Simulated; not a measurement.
C2H3F: results and run times by method

C2H3F has 6 atoms, and is taken here with a charge of −1 and with spin multiplicity 2. A run at the r²SCAN-D4/def2-SVPD level (87 basis functions) took 3.3 s, on 2 threads of an AMD EPYC (Zen 3).

Neighbour distances: C–C 1.30 Å, C–H 1.08 to 1.11 Å. No bond of normal length joins C2H3 and F, which come within 1.79 Å. Single points, run with an electronic-structure code. Settings: unrestricted. Each run used 2 threads of an AMD EPYC (Zen 3).

Method     Basis                     Energy (hartree)  Wall time  Notes
r²SCAN-D4  def2-SVPD (87 functions)  −177.55662        3.3 s      no search from other starts
HF         STO-3G (18 functions)     −174.20015        0.53 s

No cost ratio is given, since the runs differ in settings.

The r²SCAN-D4/def2-SVPD run was launched with:
    dft run input.yaml --threads 2 --pin off --max-ram 4350MiB --events-out events.jsonl --progress --plain --runs-dir runs

Each time is the wall time of a single run on a host shared with other jobs, which makes it rough. The program was a development build of December 2026, and later builds may differ in speed. Unless noted, its times include a search for a lower state from other starts. The results hold for the settings shown, and need not be converged.
